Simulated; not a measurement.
# How long does CCSD(T) take for C3H3K?

C3H3K has 7 atoms, and is taken here as neutral and with spin multiplicity 1. A run at the CCSD(T)/def2-TZVP level (144 basis functions) took 49 s, on 1 thread of an Arm Neoverse V1. Every run below took under a minute.

Neighbour distances: K–C 2.71 to 3.01 Å, C–C 1.29 to 1.36 Å, C–H 1.10 Å. Single points, computed with an electronic-structure code. Each run used 1 thread of an Arm Neoverse V1.

| Method | Basis | Energy (hartree) | Correlation energy (hartree) | HOMO–LUMO gap (eV) | Dipole (D) | Wall time | Notes |
| --- | --- | --- | --- | --- | --- | --- | --- |
| PBE0 | def2-TZVPD (174 functions) | −715.70185 | – | 3.33 | 7.87 | 8.1 s | also forces |
| CCSD(T) | def2-TZVP (144 functions) | −715.16618 | −0.69999 | – | – | 49 s | 8 frozen orbitals |

No cost ratio is given, since the runs differ in settings.

The CCSD(T)/def2-TZVP run was launched with `dft run input.yaml --threads 1 --pin off --max-ram 2610MiB --events-out events.jsonl --progress --plain --runs-dir runs`.

Each time is the wall time of a single run on a host shared with other jobs, which makes it rough. The times of the program are those of a development build of December 2026. Unless noted, its times include a search for a lower state from other starts. Results belong to these settings; their convergence is not shown here.
